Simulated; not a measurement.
# What r²SCAN and CCSD(T) cost for C2H2GeSi

C2H2GeSi (SMILES C1[C]2=[Ge]=[Si]12) has 6 atoms, and is taken here as neutral and with spin multiplicity 1. A run at the CCSD(T)/def2-TZVP level (159 basis functions) took 47 s, on 2 threads of an Intel Xeon at 2.5 GHz (Skylake/Cascade Lake). Every run below took under a minute.

Neighbour distances include: Ge–Si 2.51 Å, Ge–C 1.81 Å, Si–C 1.93 to 2.06 Å, C–C 1.41 Å. Single points, run with an electronic-structure code. Hardware for each run: 2 threads of an Intel Xeon at 2.5 GHz (Skylake/Cascade Lake).

| Method | Basis | Energy (hartree) | Correlation energy (hartree) | HOMO–LUMO gap (eV) | Dipole (D) | Wall time | Notes |
| --- | --- | --- | --- | --- | --- | --- | --- |
| PBE0 | def2-TZVPD (189 functions) | −2443.39099 | – | 4.69 | 0.70 | 11 s | also forces |
| CCSD(T) | def2-TZVP (159 functions) | −2441.84189 | −0.70816 | – | – | 47 s | 16 frozen orbitals |

No cost ratio is given, since the runs differ in settings.

Another geometry was used too. Neighbour distances include: Ge–Si 2.53 Å, Ge–C 1.81 Å, Si–C 1.96 to 2.01 Å, C–C 1.42 Å. Single point, run with an electronic-structure code. Settings: def2-SVP (88 functions); no search from other starts. r²SCAN-D4 took 2.6 s on 2 threads of an Intel Xeon at 2.5 GHz (Skylake/Cascade Lake). Result: energy −2443.34397 hartree.

The CCSD(T)/def2-TZVP run was launched with `dft run input.yaml --threads 2 --pin off --max-ram 4350MiB --events-out events.jsonl --progress --plain --runs-dir runs`.

Times are wall-clock times, each measured once on a host shared with other jobs, which makes it rough. The program was a development build of December 2026, and later builds may differ in speed. Unless noted, its times include a search for a lower state from other starts. Results belong to these settings; their convergence is not shown here.
